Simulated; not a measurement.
# The cost of calculations on SiHSeS

SiHSeS has 4 atoms, and is taken here with a charge of −1 and with spin multiplicity 1. A run at the CCSD(T)/def2-TZVPPD level (173 basis functions) needed 40 s, on 2 threads of an Arm Neoverse V2. Every run below took under a minute.

Neighbour distances: Si–Se 2.17 Å, Si–S 2.25 Å, S–H 1.35 Å. Single points, computed with an electronic-structure code. Settings: def2-TZVPPD (173 functions). Hardware for each run: 2 threads of an Arm Neoverse V2.

| Method | Energy (hartree) | Correlation energy (hartree) | HOMO–LUMO gap (eV) | Wall time | Notes |
| --- | --- | --- | --- | --- | --- |
| PBE-D4 | −3089.31032 | – | – | 1.6 s |  |
| r²SCAN-D4 | −3089.91504 | – | – | 4.3 s |  |
| B3LYP-D4 | −3090.06120 | – | – | 3.0 s |  |
| PBE0-D4 | −3089.43939 | – | 3.80 | 2.8 s |  |
| ωB97M-V | −3089.80566 | – | – | 10 s |  |
| CCSD(T) | −3087.62441 | −0.61849 | – | 40 s | 19 frozen orbitals |

At the same numerical settings on the same kind of machine, r²SCAN-D4 took about 2.6 times as long as PBE-D4, ωB97M-V about 6.1 times and CCSD(T) about 24 times.

The CCSD(T) run was launched with `dft run in.yaml --threads 2 --pin off --events-out ev --progress --plain --max-ram 4352MiB`.

Times are wall-clock times, each measured once on a host shared with other jobs, which makes it rough. The program was a development build of December 2026, and later builds may differ in speed. Unless noted, its times include a search for a lower state from other starts. The results hold for the settings shown, and need not be converged.
